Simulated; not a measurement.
# BSiH4O2Br at 8 levels of theory: results, times and hardware

BSiH4O2Br has 9 atoms, and is taken here with a charge of +1 and with spin multiplicity 2. A run at the CCSD(T)/def2-TZVPP level (239 basis functions) finished in 17 s, on one NVIDIA H100 GPU and 2 threads of an AMD EPYC 7R13 (Zen 3).

Neighbour distances include: B–Br 1.96 Å, Si–O 1.66 Å, B–O 1.34 to 1.35 Å, Si–H 1.48 Å. Single points, computed with an electronic-structure code. Settings: unrestricted.

| Method | Basis | Energy (hartree) | Correlation energy (hartree) | Wall time | Hardware | Notes |
| --- | --- | --- | --- | --- | --- | --- |
| PBE-D4 | def2-TZVPP (239 functions) | −3040.50294 | – | 1.7 min | 2 threads, AMD EPYC 7R13 (Zen 3) |  |
| r²SCAN-D4 | def2-TZVPP (239 functions) | −3041.10320 | – | 2.6 min | 2 threads, AMD EPYC 7R13 (Zen 3) |  |
| B3LYP-D4 | def2-TZVPP (239 functions) | −3041.29248 | – | 1.9 min | 2 threads, AMD EPYC 7R13 (Zen 3) |  |
| PBE0-D4 | def2-TZVPP (239 functions) | −3040.60996 | – | 2.6 min | 2 threads, AMD EPYC 7R13 (Zen 3) |  |
| ωB97M-V | def2-TZVPP (239 functions) | −3040.99758 | – | 2.0 min | 2 threads, AMD EPYC 7R13 (Zen 3) |  |
| B2PLYP | def2-TZVPP (239 functions) | −3040.59658 | – | 68 s | 2 threads, AMD EPYC 7R13 (Zen 3) | 17 frozen orbitals |
| MP2 | def2-QZVPP (450 functions) | −3039.36734 | −1.29832 | 27 s | 1 × NVIDIA H100 + 2 threads, AMD EPYC 7R13 (Zen 3) | 17 frozen orbitals |
| CCSD(T) | def2-TZVPP (239 functions) | −3039.00100 | −0.99987 | 17 s | 1 × NVIDIA H100 + 2 threads, AMD EPYC 7R13 (Zen 3) | 17 frozen orbitals |

No ratio to PBE-D4/def2-TZVPP is drawn for the higher levels, because of different hardware or settings or searches for a lower state.

The CCSD(T)/def2-TZVPP run was launched with `dft run in.yaml --threads 2 --pin off --events-out ev --progress --plain --max-ram 32768MiB --backend cuda --devices 0, --max-vram 18GiB`.

Times are wall-clock times, each measured once on a shared host, where other jobs can slow it. Other jobs may have used the GPU too. The program was a development build of December 2026, and later builds may differ in speed. Unless noted, its times include a search for a lower state from other starts. The results hold for the settings shown, and need not be converged.
